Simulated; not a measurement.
# Cu4In4Se7S at 2 levels of theory: results, times and hardware

The system is a periodic cell of composition Cu4In4Se7S. A run at the r²SCAN level (64 atoms, 1×1×1 shifted k mesh) finished in 14 s, on one NVIDIA H100 GPU and 4 threads of an AMD EPYC 7R13 (Zen 3). Every run below took under a minute.

Cell: 64 atoms, edges of 11.449, 11.454 and 11.527 Å, angles of 90°, 23.62 Å³ per atom. Single point with forces, populations and analysis of states, run with an electronic-structure code. Settings: plane waves to 500 eV with PAW; a 1×1×1 shifted k mesh; no spin polarisation; symmetry off. r²SCAN took 14 s on one NVIDIA H100 GPU and 4 threads of an AMD EPYC 7R13 (Zen 3). Result: gap 1.17 eV, largest force 0.196 eV/Å.

Starting cell: 64 atoms, space group P1, edges of 11.458, 11.458 and 11.530 Å, angles of 90°, 23.65 Å³ per atom. Relaxation of the atoms and part of the cell, run with an electronic-structure code. Further output: populations. Settings: plane waves to 420 eV with PAW; a 1×1×1 shifted k mesh; no spin polarisation; symmetry off. PBEsol took 19 s on one NVIDIA H100 GPU and 4 threads of an AMD EPYC 7R13 (Zen 3). Result: relaxed volume 23.62 Å³/atom, gap 0.90 eV.

The r²SCAN run was launched with `dft run in.yaml --threads 4 --pin off --max-ram 42750MiB --runs-dir r --events-out ev --progress --plain --backend cuda --devices 0, --max-vram 37GiB`.

Times are wall-clock times, each measured once on a shared host, where other jobs can slow it. Other jobs may have used the GPU too. The program was a development build of December 2026, and later builds may differ in speed. Gaps are read on the k mesh, which can miss the band edges. The results hold for the settings shown, and need not be converged.
